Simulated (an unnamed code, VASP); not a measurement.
# Ca3SbP at 2 levels of theory: results, times and hardware

The system is a crystal of composition Ca3SbP. A relaxation of cell and atoms at the r²SCAN+rVV10 level (10 atoms, 6×6×4 k mesh) finished in 2.4 h in VASP, with 1 MPI rank on an Intel Xeon.

Starting cell: 10 atoms, space group P6_3/mmc, edges of 7.352, 7.352 and 5.977 Å, angles of 90°, 90° and 120°, 27.98 Å³ per atom. Relaxation of cell and atoms, computed with VASP 6.6.1. Settings: plane waves to 550 eV with PAW (Ca_sv, P, Sb); a 6×6×4 k mesh; no spin polarisation. r²SCAN+rVV10 took 2.4 h with 1 MPI rank on an Intel Xeon. Result: relaxed volume 28.98 Å³/atom, no gap.

The time of r²SCAN+rVV10 includes a first relaxation with PBE, which took 23 min.

Starting cell: 10 atoms, space group P6_3/mmc, edges of 7.344, 7.344 and 6.677 Å, angles of 90°, 90° and 120°, 31.19 Å³ per atom. Relaxation of cell and atoms, computed with the unnamed code. Further output: fields on a grid. Settings: plane waves to 420 eV with PAW; a 6×6×4 k mesh; no spin polarisation. PBEsol result: relaxed volume 27.98 Å³/atom, no gap.

Each step of the r²SCAN+rVV10 run was launched with `mpirun -np 1 vasp_std > vasp.out`.

Each time is the wall time of a single run on a shared host, where other jobs can slow it. Results belong to these settings; their convergence is not shown here.
